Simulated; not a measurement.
# What PBE and CCSD(T) cost for Al5H

Al5H has 6 atoms, and is taken here as neutral and with spin multiplicity 1. A run at the CCSD(T)/def2-TZVPP level (224 basis functions) finished in 42 s, on 2 threads of an Intel Xeon Platinum 8375C (Ice Lake), building on an earlier run. Every run below took under a minute.

Neighbour distances: Al–Al 2.52 to 2.69 Å, Al–H 1.86 Å. Single points, computed with an electronic-structure code. Settings: no search from other starts; started from an earlier run. Each one ran with 2 threads of an Intel Xeon Platinum 8375C (Ice Lake).

| Method | Basis | Energy (hartree) | Correlation energy (hartree) | HOMO–LUMO gap (eV) | Dipole (D) | Wall time | Notes |
| --- | --- | --- | --- | --- | --- | --- | --- |
| BLYP-D4 | def2-TZVP (191 functions) | −1212.76641 | – | 0.94 | – | 2.5 s |  |
| PBE-D4 | def2-TZVP (191 functions) | −1212.08295 | – | 0.94 | 0.21 | 3.2 s | also forces |
| B97M-V | def2-TZVP (191 functions) | −1212.44003 | – | 1.13 | – | 8.5 s |  |
| r²SCAN-D4 | def2-TZVP (191 functions) | −1212.59315 | – | 1.09 | – | 5.0 s |  |
| HF | def2-TZVP (191 functions) | −1210.06894 | – | 5.67 | – | 2.6 s |  |
| CAM-B3LYP-D4 | def2-TZVP (191 functions) | −1212.70305 | – | 3.87 | – | 6.0 s |  |
| PBE0-D4 | def2-TZVP (191 functions) | −1212.17058 | – | 2.13 | – | 3.6 s |  |
| ωB97M-V | def2-TZVP (191 functions) | −1212.62862 | – | 5.17 | – | 12 s |  |
| PBE-QIDH | def2-TZVP (191 functions) | −1211.69697 | – | – | – | 7.0 s | 25 frozen orbitals |
| MP2 | def2-TZVP (191 functions) | −1210.46640 | −0.39745 | – | – | 5.0 s | 25 frozen orbitals |
| RPA@PBE | def2-TZVP (191 functions) | −1210.71132 | −0.69790 | – | – | 5.5 s | 25 frozen orbitals |
| CCSD(T) | def2-TZVPP (224 functions) | −1210.53402 | −0.46465 | – | – | 42 s | 25 frozen orbitals |

No ratio to PBE-D4/def2-TZVP is drawn for the higher levels, since the runs differ in settings.

The CCSD(T)/def2-TZVPP run was launched with `dft run in.yaml --threads 2 --pin off --events-out ev --progress --plain --max-ram 4352MiB`.

Each time is the wall time of a single run on a host shared with other jobs, which makes it rough. The times of the program are those of a development build of December 2026. Results belong to these settings; their convergence is not shown here.
